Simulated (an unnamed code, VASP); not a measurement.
# Mg10Cd6Te16 at 3 levels of theory: results, times and hardware

The system is an interface cell of composition Mg10Cd6Te16. A run at the HSE06 level (32 atoms, 4×3×1 k mesh) needed 96 s in the unnamed code, on one NVIDIA H100 GPU and 4 threads of an AMD EPYC 7R13 (Zen 3).

Cell: 32 atoms, edges of 4.589, 6.489 and 36.349 Å, angles of 90°. Single points with forces, populations and analysis of states, run with the unnamed code. Settings: a 4×3×1 k mesh; no spin polarisation. Each run used one NVIDIA H100 GPU and 4 threads of an AMD EPYC 7R13 (Zen 3).

| Method | Basis | Gap (eV) | Largest force (eV/Å) | Wall time |
| --- | --- | --- | --- | --- |
| r²SCAN | PAW, 500 eV | 1.72 | 0.118 | 12 s |
| HSE06 | PAW, 420 eV | 2.07 | 0.123 | 96 s |

No ratio is drawn from the two times, since the runs differ in settings.

The cell is the same as above. Single points with forces and stress, run with VASP 6.6.1. Settings: no spin polarisation.

| Method | Basis | k mesh | Gap (eV) | Largest force (eV/Å) | Hardware | Notes |
| --- | --- | --- | --- | --- | --- | --- |
| PBEsol | PAW (Cd, Mg, Te), 520 eV | 6×4×1 | 1.13 | 0.018 | 1 MPI rank, Intel Xeon (Emerald Rapids) | also fields on a grid |
| r²SCAN | PAW (Cd, Mg, Te), 580 eV | 4×3×1 | 1.72 | 0.139 | 1 MPI rank, AMD EPYC (Zen 5) |  |

The HSE06 run was launched with `dft run in.yaml --threads 4 --pin off --max-ram 42750MiB --runs-dir r --events-out ev --progress --plain --backend cuda --devices 0, --max-vram 37GiB`.

Each time is the wall time of a single run on a host shared with other jobs, which makes it rough. Other jobs may have used the GPU too. The times of the unnamed code are those of a development build of December 2026. Gaps lie between the cell's highest filled and lowest empty level on the k mesh. Results belong to these settings; their convergence is not shown here.
